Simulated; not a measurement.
# How long does ωB97M-V take for CH2AlO2?

CH2AlO2 (SMILES O=[C][O][AlH2]) has 6 atoms, and is taken here as neutral and with spin multiplicity 2. A geometry optimisation at the ωB97M-V/def2-SVP level (70 basis functions) needed 2.0 min, on 1 thread of an Intel Xeon Platinum 8488C (Sapphire Rapids). Every run below took under five minutes.

Neighbour distances at the start: Al–O 1.75 Å, C–O 1.20 to 1.31 Å, Al–H 1.58 to 1.59 Å. Geometry optimisation, run with an electronic-structure code. Settings: def2-SVP (70 functions); unrestricted. ωB97M-V took 2.0 min on 1 thread of an Intel Xeon Platinum 8488C (Sapphire Rapids). Result: energy −431.87028 hartree, dipole 3.42 D.

Neighbour distances at the start: Al–O 1.69 Å, C–O 1.19 to 1.29 Å, Al–H 1.53 to 1.54 Å. Geometry optimisation, computed with an electronic-structure code. Settings: 6-31G* (68 functions); unrestricted. PBE-D4 took 43 s on 2 threads of an Arm Neoverse N1. Result: energy −431.80744 hartree, dipole 2.74 D.

The ωB97M-V/def2-SVP run was launched with `dft run input.yaml --threads 1 --pin off --max-ram 2560MiB --backend cpu --events-out ev --progress --plain --runs-dir out`.

Times are wall-clock times, each measured once on a shared host, where other jobs can slow it. The times of the program are those of a development build of December 2026. Unless noted, its times include a search for a lower state from other starts. Results belong to these settings; their convergence is not shown here.
